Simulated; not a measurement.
# The cost of calculations on NaClF

NaClF has 3 atoms, and is taken here with a charge of +1 and with spin multiplicity 1. A run at the PBE0-D4/def2-SVPD level (68 basis functions) took 1.8 s, on 1 thread of an Arm Neoverse V2. Every run below took under a minute.

Neighbour distances: Na–F 1.81 Å. No bond of normal length joins NaF and Cl, which come within 3.70 Å. Single point with forces, computed with an electronic-structure code. Settings: def2-TZVPD (121 functions). ωB97X-V took 45 s on 1 thread of an Arm Neoverse V1. Result: energy −721.77371 hartree.

Another geometry was used too. Neighbour distances: Na–F 2.07 Å. No bond of normal length joins NaF and Cl, which come within 2.16 Å. Single point with forces, computed with an electronic-structure code. Settings: def2-SVPD (68 functions). PBE0-D4 took 1.8 s on 1 thread of an Arm Neoverse V2. Result: energy −721.38029 hartree.

The PBE0-D4/def2-SVPD run was launched with `dft run input.yaml --threads 1 --pin off --max-ram 2560MiB --backend cpu --events-out ev --progress --plain --runs-dir out`.

Times are wall-clock times, each measured once on a host shared with other jobs, which makes it rough. The times of the program are those of a development build of December 2026. Unless noted, its times include a search for a lower state from other starts. Results belong to these settings; their convergence is not shown here.
